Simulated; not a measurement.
FeNSe at 2 levels of theory: results, times and hardware

The system is a crystal of composition FeNSe. A run at the r²SCAN level (6 atoms, 10×10×6 k mesh) needed 56 s, on 1 thread of an AMD EPYC 9R45 (Zen 5). Every run below took under five minutes.

Cell: 6 atoms, space group P4/nmm, edges of 3.584, 3.584 and 6.909 Å, angles of 90°, 14.79 Å³ per atom. Single points with forces, stress and populations, computed with an electronic-structure code. Settings: a 10×10×6 k mesh; spin-polarised.

Method      Basis        Gap (eV)  Pressure (GPa)  Largest force (eV/Å)  Net moment (μB)  Wall time  Hardware
PBE-D3(BJ)  PAW, 420 eV  none      −3.4            0.073                 4.08             91 s       1 thread, Intel Xeon at 2.7 GHz
r²SCAN      PAW, 500 eV  none      0.5             0.455                 4.87             56 s       1 thread, AMD EPYC 9R45 (Zen 5)

No ratio is drawn from the two times, since the runs differ in hardware and settings.

The r²SCAN run was launched with:
    dft run input.yaml --threads 1 --pin off --max-ram 2560MiB --backend cpu --events-out ev --progress --plain --runs-dir out

Times are wall-clock times, each measured once on a host shared with other jobs, which makes it rough. The times of the program are those of a development build of December 2026. With spin, its times can include a search for a lower state. Some runs may not have reached the lowest state. The results hold for the settings shown, and need not be converged.
